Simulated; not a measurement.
# What PBE and CCSD(T) cost for CH5AlSi

CH5AlSi has 8 atoms, and is taken here as neutral and with spin multiplicity 1. A run at the CCSD(T)/def2-TZVPP level (185 basis functions) finished in 19 s, on 2 threads of an Arm Neoverse V2. Every run below took under a minute.

Neighbour distances: Si–C 1.70 Å, Si–H 1.48 to 1.50 Å, Al–H 1.66 Å, C–H 1.08 Å. No bond of normal length joins CH4Si and AlH, which come within 2.28 Å. Single points, computed with an electronic-structure code. Settings: def2-TZVPP (185 functions). Hardware for each run: 2 threads of an Arm Neoverse V2.

| Method | Energy (hartree) | Correlation energy (hartree) | HOMO–LUMO gap (eV) | Wall time | Notes |
| --- | --- | --- | --- | --- | --- |
| PBE-D4 | −572.60194 | – | – | 1.7 s |  |
| r²SCAN-D4 | −572.85579 | – | – | 3.4 s |  |
| B3LYP-D4 | −573.00880 | – | – | 1.8 s |  |
| PBE0-D4 | −572.65473 | – | 3.77 | 2.0 s |  |
| ωB97M-V | −572.87436 | – | – | 7.0 s |  |
| CCSD(T) | −571.96878 | −0.43183 | – | 19 s | 11 frozen orbitals |

On like hardware and at like settings, r²SCAN-D4 took about 2.0 times as long as PBE-D4, ωB97M-V about 4.1 times and CCSD(T) about 11 times.

The CCSD(T) run was launched with `dft run in.yaml --threads 2 --pin off --events-out ev --progress --plain --max-ram 4352MiB`.

Times are wall-clock times, each measured once on a host shared with other jobs, which makes it rough. The times of the program are those of a development build of December 2026. Unless noted, its times include a search for a lower state from other starts. Results belong to these settings; their convergence is not shown here.
